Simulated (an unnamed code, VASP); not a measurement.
# The cost of calculations on AgTlS

The system is a crystal of composition AgTlS. A relaxation of cell and atoms at the r²SCAN+rVV10 level (12 atoms, 4×6×4 k mesh) finished in 2.6 min in the unnamed code, on 4 threads of an Intel Xeon at 2.8 GHz (Skylake/Cascade Lake).

Starting cell: 12 atoms, space group Pnma, edges of 8.296, 4.391 and 7.153 Å, angles of 90°, 21.71 Å³ per atom. Relaxation of cell and atoms, computed with the unnamed code. Settings: plane waves to 500 eV with PAW; a 4×6×4 k mesh; no spin polarisation. r²SCAN+rVV10 took 2.6 min on 4 threads of an Intel Xeon at 2.8 GHz (Skylake/Cascade Lake). Result: relaxed volume 22.21 Å³/atom, gap 1.01 eV.

The cell is the same as at the start above. Single point with forces, stress and fields on a grid, run with VASP 6.6.1. Settings: plane waves to 500 eV with PAW (Ag, S, Tl_d); a 4×6×4 k mesh; no spin polarisation. PBEsol result: gap 0.64 eV, pressure −0.1 GPa, largest force 0.013 eV/Å.

The r²SCAN+rVV10 run was launched with `dft run input.yaml --threads 4 --pin off --max-ram 4608MiB --backend cpu --events-out ev --progress --plain --runs-dir out`.

Times are wall-clock times, each measured once on a shared host, where other jobs can slow it. The unnamed code was a development build of December 2026, and later builds may differ in speed. Gaps are read on the k mesh, which can miss the band edges. Results belong to these settings; their convergence is not shown here.
